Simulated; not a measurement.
Al32N31F at 5 levels of theory: results, times and hardware

The system is a supercell of composition Al32N31F with a charge of +1 per cell. A run at the HSE06 level (64 atoms, 1×1×1 shifted k mesh) needed 3.3 min, on 7 threads of an Arm Neoverse V2.

Cell: 64 atoms, edges of 8.755 Å, angles of 90°, 10.49 Å³ per atom. Single points with forces, populations and analysis of states, run with an electronic-structure code. Settings: a 1×1×1 shifted k mesh; spin-polarised; symmetry off.

Method  Basis        Gap (eV)  Largest force (eV/Å)  Net moment (μB)  Wall time  Hardware
LDA     PAW, 420 eV  0.11      0.053                 0.99             7.2 s      1 × NVIDIA H100 + 2 threads, AMD EPYC 7R13 (Zen 3)
PBE     PAW, 420 eV  0.24      0.050                 1.00             7.2 s      1 × NVIDIA H100 + 2 threads, AMD EPYC 7R13 (Zen 3)
r²SCAN  PAW, 500 eV  0.28      0.114                 1.00             12 s       1 × NVIDIA H100 + 2 threads, AMD EPYC 7R13 (Zen 3)
HSE06   PAW, 420 eV  0.58      0.088                 1.00             3.3 min    7 threads, Arm Neoverse V2
PBE0    PAW, 420 eV  1.25      0.078                 1.00             39 s       1 × NVIDIA H100 + 2 threads, AMD EPYC 7R13 (Zen 3)

No ratio to PBE is drawn for r²SCAN, HSE06 or PBE0, because of different hardware or settings or searches for a lower state. From PBE to HSE06 the gap goes from 0.24 to 0.58 eV. At one k point in this cell, the results of HSE06 and PBE0 may be off.

The HSE06 run was launched with:
    dft run in.yaml --threads 7 --pin off --max-ram 13300MiB --runs-dir r --events-out ev --progress --plain

Each time is the wall time of a single run on a shared host, where other jobs can slow it. Other jobs may have used the GPU too. The program was a development build of December 2026, and later builds may differ in speed. With spin, its times can include a search for a lower state. Gaps lie between the cell's highest filled and lowest empty level on the k mesh. The 1×1×1 mesh is coarse, and a denser one would cost more. The results hold for the settings shown, and need not be converged.
